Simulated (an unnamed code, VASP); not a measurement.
The cost of calculations on Cs3KCl4

The system is a crystal of composition Cs3KCl4. A relaxation of cell and atoms at the r²SCAN+rVV10 level (8 atoms, 4×4×2 k mesh) took 2.8 h in VASP, with 1 MPI rank on an AMD EPYC (Zen 5).

Starting cell: 8 atoms, space group Pmm2, edges of 6.733, 5.663 and 9.981 Å, angles of 90°, 47.58 Å³ per atom. Relaxation of cell and atoms, computed with VASP 6.6.1. Settings: plane waves to 550 eV with PAW (Cl, Cs_sv, K_sv); a 4×4×2 k mesh; no spin polarisation. r²SCAN+rVV10 took 2.8 h with 1 MPI rank on an AMD EPYC (Zen 5). Result: relaxed volume 48.48 Å³/atom, gap 4.84 eV.

The time of r²SCAN+rVV10 includes a first relaxation with PBE, which took 23 min.

Starting cell: 8 atoms, space group P1, edges of 6.641, 5.693 and 10.033 Å, angles of 90.2°, 91.4° and 90.4°, 47.40 Å³ per atom. Relaxation of cell and atoms, run with the unnamed code. Settings: plane waves to 420 eV with PAW; a 4×4×2 k mesh; no spin polarisation; PBEsol on 4 threads of an Arm Neoverse V1. Result: relaxed volume 47.55 Å³/atom, gap 4.51 eV.

Each step of the r²SCAN+rVV10 run was launched with:
    mpirun -np 1 vasp_std > vasp.out

Times are wall-clock times, each measured once on a host shared with other jobs, which makes it rough. The unnamed code was a development build of December 2026. Gaps are read on the k mesh, which can miss the band edges. Results belong to these settings; their convergence is not shown here.
